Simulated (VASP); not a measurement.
MgCdC2Te6 at 2 levels of theory: results, times and hardware

The system is a periodic cell of composition MgCdC2Te6. A run at the r²SCAN level (10 atoms, 6×6×6 k mesh) needed 36 min in VASP, with 1 MPI rank on an Intel Xeon.

Cell: 10 atoms, edges of 6.523, 6.523 and 8.054 Å, angles of 113.9°, 113.9° and 60°, 26.23 Å³ per atom. Single points with forces and stress, run with VASP 6.6.1. Settings: no spin polarisation.

Method  Basis                        k mesh  Gap (eV)  Pressure (GPa)  Largest force (eV/Å)  Wall time  Hardware
LDA     PAW (C, Cd, Mg, Te), 520 eV  4×4×4   none      18.9            6.197                 5.9 min    1 MPI rank, Intel Xeon Platinum 8259CL (Cascade Lake)
r²SCAN  PAW (C, Cd, Mg, Te), 660 eV  6×6×6   none      23.1            6.790                 36 min     1 MPI rank, Intel Xeon

No cost ratio is given, since the runs differ in hardware and settings. The forces show that the atoms are well away from equilibrium. The time of r²SCAN includes a first step with PBE, which took 11 min.

Each step of the r²SCAN run was launched with:
    mpirun -np 1 vasp_std > vasp.out

Times are wall-clock times, each measured once on a host shared with other jobs, which makes it rough. Results belong to these settings; their convergence is not shown here.
